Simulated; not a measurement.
# The cost of calculations on RuGe

RuGe has 2 atoms, and is taken here with a charge of +1 and with spin multiplicity 2. A run at the B2PLYP/def2-QZVPP level (177 basis functions) needed 9.0 s, on one NVIDIA H100 GPU and 2 threads of an AMD EPYC 7R13 (Zen 3). Every run below took under a minute.

Neighbour distances: Ru–Ge 2.19 Å. Single points, computed with an electronic-structure code. Settings: unrestricted; core potential.

| Method | Basis | Energy (hartree) | Correlation energy (hartree) | Wall time | Hardware | Notes |
| --- | --- | --- | --- | --- | --- | --- |
| PBE | def2-SVP (63 functions) | −2171.01359 | – | 26 s | 1 thread, Intel Xeon Platinum 8259CL (Cascade Lake) |  |
| r²SCAN | def2-SVP (63 functions) | −2171.32379 | – | 39 s | 1 thread, Intel Xeon Platinum 8259CL (Cascade Lake) | also forces |
| HF | def2-SVP (63 functions) | −2168.93555 | – | 19 s | 1 thread, Intel Xeon Platinum 8259CL (Cascade Lake) |  |
| B3LYP | def2-SVP (63 functions) | −2171.37099 | – | 17 s | 1 thread, Intel Xeon Platinum 8259CL (Cascade Lake) |  |
| CAM-B3LYP | def2-SVP (63 functions) | −2171.35283 | – | 11 s | 1 thread, Intel Xeon Platinum 8259CL (Cascade Lake) |  |
| r²SCANh | def2-SVP (63 functions) | −2171.29178 | – | 46 s | 1 thread, Intel Xeon Platinum 8259CL (Cascade Lake) |  |
| B2PLYP | def2-SVP (63 functions) | −2170.67334 | – | 39 s | 1 thread, Intel Xeon Platinum 8259CL (Cascade Lake) | 18 frozen orbitals |
| B2PLYP | def2-QZVPP (177 functions) | −2171.04076 | – | 9.0 s | 1 × NVIDIA H100 + 2 threads, AMD EPYC 7R13 (Zen 3) | 18 frozen orbitals |
| RPA@PBE | def2-SVP (63 functions) | −2169.28182 | −0.43541 | 32 s | 1 thread, Intel Xeon Platinum 8259CL (Cascade Lake) | 18 frozen orbitals |

No ratio to PBE/def2-SVP is drawn for the higher levels, because of different hardware or settings or searches for a lower state. ⟨S²⟩ of the unrestricted determinant reaches 2.42, against 0.75 for a pure spin state.

The B2PLYP/def2-QZVPP run was launched with `dft run in.yaml --threads 2 --pin off --events-out ev --progress --plain --max-ram 16896MiB --backend cuda --devices 0, --max-vram 18GiB`.

Each time is the wall time of a single run on a host shared with other jobs, which makes it rough. Other jobs may have used the GPU too. The program was a development build of December 2026, and later builds may differ in speed. Unless noted, its times include a search for a lower state from other starts. Results belong to these settings; their convergence is not shown here.
